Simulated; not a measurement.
# How long does HSE06 take for Ga48N2O70?

The system is a supercell of composition Ga48N2O70 with a charge of −1 per cell. A run at the HSE06 level (120 atoms, 1×1×1 shifted k mesh) finished in 2.9 min, on one NVIDIA GB300 GPU and 8 threads of an Arm Neoverse V2. Every run below took under five minutes.

Cell: 120 atoms, edges of 12.277, 9.142 and 11.621 Å, angles of 90°, 103.7° and 90°, 10.56 Å³ per atom. Single point with forces, populations and analysis of states, computed with an electronic-structure code. Settings: plane waves to 420 eV with PAW; a 1×1×1 shifted k mesh; spin-polarised; symmetry off. HSE06 took 2.9 min on one NVIDIA GB300 GPU and 8 threads of an Arm Neoverse V2. Result: gap 2.94 eV, largest force 0.201 eV/Å, net moment 1.00 μB.

Starting cell: 120 atoms, edges of 12.277, 9.142 and 11.621 Å, angles of 90°, 103.7° and 90°, 10.56 Å³ per atom. Its atoms' positions may differ from those above. Relaxation of the atoms, computed with an electronic-structure code. Further output: populations. Settings: plane waves to 420 eV with PAW; a 1×1×1 shifted k mesh; spin-polarised; symmetry off. PBEsol took 20 s on one NVIDIA GB300 GPU and 8 threads of an Arm Neoverse V2. Result: gap 1.08 eV, net moment 1.00 μB.

The HSE06 run was launched with `dft run in.yaml --threads 8 --pin off --max-ram 118750MiB --runs-dir r --events-out ev --progress --plain --backend cuda --devices 0,`.

Times are wall-clock times, each measured once on a shared host, where other jobs can slow it. Other jobs may have used the GPU too. The program was a development build of December 2026, and later builds may differ in speed. With spin, its times can include a search for a lower state. Gaps lie between the cell's highest filled and lowest empty level on the k mesh. The results hold for the settings shown, and need not be converged.
